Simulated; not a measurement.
Timings for Sn2Se: PBE, PBE0 and more

Sn2Se has 3 atoms, and is taken here as neutral and with spin multiplicity 3, which need not be its ground state. A run at the PBE0-D4/def2-TZVP level (148 basis functions) finished in 4.9 s, on 4 threads of an Arm Neoverse V2.

Neighbour distances: Sn–Sn 3.17 Å, Sn–Se 2.54 Å. Single points, computed with an electronic-structure code. Settings: def2-TZVP (148 functions); unrestricted; no search from other starts; core potential. Hardware for each run: 4 threads of an Arm Neoverse V2.

Method     Energy (hartree)  Wall time  Notes
PBE-D4     −2829.87200       2.5 s      started from an earlier run
r²SCAN-D4  −2830.37399       6.0 s      started from an earlier run
PBE0-D4    −2829.95375       4.9 s

No ratio to PBE-D4 is drawn for r²SCAN-D4 or PBE0-D4, because of different settings or a start from an earlier run.

The PBE0-D4 run was launched with:
    dft run in.yaml --threads 4 --pin off --events-out ev --progress --plain --max-ram 3916MiB

Times are wall-clock times, each measured once on a shared host, where other jobs can slow it. The times of the program are those of a development build of December 2026. The results hold for the settings shown, and need not be converged.
